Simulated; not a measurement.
# CH2Na at 6 levels of theory: results, times and hardware

CH2Na has 4 atoms, and is taken here with a charge of −1 and with spin multiplicity 1. A run at the CCSD(T)/def2-TZVPPD level (106 basis functions) finished in 22 s, on 2 threads of an Arm Neoverse N1. Every run below took under a minute.

Neighbour distances: Na–C 2.46 Å, Na–H 2.06 Å, C–H 1.12 Å. Single points, run with an electronic-structure code. Settings: def2-TZVPPD (106 functions). Each run used 2 threads of an Arm Neoverse N1.

| Method | Energy (hartree) | Correlation energy (hartree) | HOMO–LUMO gap (eV) | Wall time | Notes |
| --- | --- | --- | --- | --- | --- |
| PBE-D4 | −201.23844 | – | – | 3.5 s |  |
| r²SCAN-D4 | −201.34919 | – | – | 6.0 s |  |
| B3LYP-D4 | −201.44430 | – | – | 3.4 s |  |
| PBE0-D4 | −201.25460 | – | 1.92 | 3.2 s |  |
| ωB97M-V | −201.37941 | – | – | 16 s |  |
| CCSD(T) | −201.07851 | −0.38521 | – | 22 s | 2 frozen orbitals |

On like hardware and at like settings, r²SCAN-D4 took about 1.7 times as long as PBE-D4, ωB97M-V about 4.6 times and CCSD(T) about 6.2 times. The highest filled level lies above zero in at least one run, where the extra charge is then held only by the finite basis.

The CCSD(T) run was launched with `dft run in.yaml --threads 2 --pin off --events-out ev --progress --plain --max-ram 4352MiB`.

Each time is the wall time of a single run on a shared host, where other jobs can slow it. The program was a development build of December 2026, and later builds may differ in speed. Unless noted, its times include a search for a lower state from other starts. Results belong to these settings; their convergence is not shown here.
